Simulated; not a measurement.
# How long does r²SCAN take for C2H2Li?

C2H2Li has 5 atoms, and is taken here with a charge of −1 and with spin multiplicity 1. A run at the r²SCAN-D4/def2-SVPD level (68 basis functions) finished in 1.8 s, on 2 threads of an Intel Xeon at 2.5 GHz (Skylake/Cascade Lake). Every run below took under ten seconds.

Neighbour distances: C–C 1.22 Å, Li–C 1.94 to 2.41 Å, C–H 1.08 Å, Li–H 1.48 Å. Single points, run with an electronic-structure code. Each one ran with 2 threads of an Intel Xeon at 2.5 GHz (Skylake/Cascade Lake).
- r²SCAN-D4 (def2-SVPD, 68 functions; no search from other starts): 1.8 s; energy −84.73758 hartree
- HF (STO-3G, 17 functions): 0.36 s; energy −83.11721 hartree

No cost ratio is given, since the runs differ in settings.

The r²SCAN-D4/def2-SVPD run was launched with `dft run input.yaml --threads 2 --pin off --max-ram 4350MiB --events-out events.jsonl --progress --plain --runs-dir runs`.

Each time is the wall time of a single run on a host shared with other jobs, which makes it rough. The times of the program are those of a development build of December 2026. Unless noted, its times include a search for a lower state from other starts. Results belong to these settings; their convergence is not shown here.
